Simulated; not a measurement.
# How long does RPA@PBE take for C4H16F2MnN4?

C4H16F2MnN4 has 27 atoms, and is taken here as neutral and with spin multiplicity 2. A run at the RPA@PBE/def2-TZVP level (451 basis functions) finished in 20 s, on one NVIDIA H100 GPU and 2 threads of an AMD EPYC 7R13 (Zen 3), building on an earlier run. Every run below took under a minute.

Neighbour distances include: Mn–F 1.92 to 1.93 Å, Mn–N 2.04 to 2.05 Å, C–N 1.46 to 1.47 Å, C–C 1.52 Å. Single points, run with an electronic-structure code. Settings: unrestricted; no search from other starts. Each run used one NVIDIA H100 GPU and 2 threads of an AMD EPYC 7R13 (Zen 3).

| Method | Basis | Energy (hartree) | Correlation energy (hartree) | Wall time | Notes |
| --- | --- | --- | --- | --- | --- |
| PBE-D4 | def2-TZVP (451 functions) | −1731.23229 | – | 22 s | density fitting; started from an earlier run |
| revPBE-D4 | def2-TZVP (451 functions) | −1731.89264 | – | 19 s | density fitting; started from an earlier run |
| r²SCAN-D4 | def2-TZVP (451 functions) | −1731.79941 | – | 21 s | density fitting; started from an earlier run |
| HF | STO-3G (84 functions) | −1707.42207 | – | 16 s |  |
| PBE0-D4 | def2-TZVP (451 functions) | −1731.26633 | – | 25 s | density fitting; started from an earlier run |
| B2PLYP | def2-TZVP (451 functions) | −1731.44692 | – | 28 s | 15 frozen orbitals; density fitting; started from an earlier run |
| MP2 | def2-TZVP (451 functions) | −1730.01300 | −2.48570 | 21 s | 15 frozen orbitals; started from an earlier run |
| RPA@PBE | def2-TZVP (451 functions) | −1731.27885 | −4.01010 | 20 s | 15 frozen orbitals; started from an earlier run |

No ratio to PBE-D4/def2-TZVP is drawn for the higher levels, because of different settings or a start from an earlier run. ⟨S²⟩ of the unrestricted determinant reaches 2.43, against 0.75 for a pure spin state. A busy host probably lengthened these runs.

The RPA@PBE/def2-TZVP run was launched with `dft run in.yaml --threads 2 --pin off --events-out ev --progress --plain --max-ram 32768MiB --backend cuda --devices 0, --max-vram 18GiB`.

Each time is the wall time of a single run on a host shared with other jobs, which makes it rough. Other jobs may have used the GPU too. The program was a development build of December 2026, and later builds may differ in speed. The results hold for the settings shown, and need not be converged.
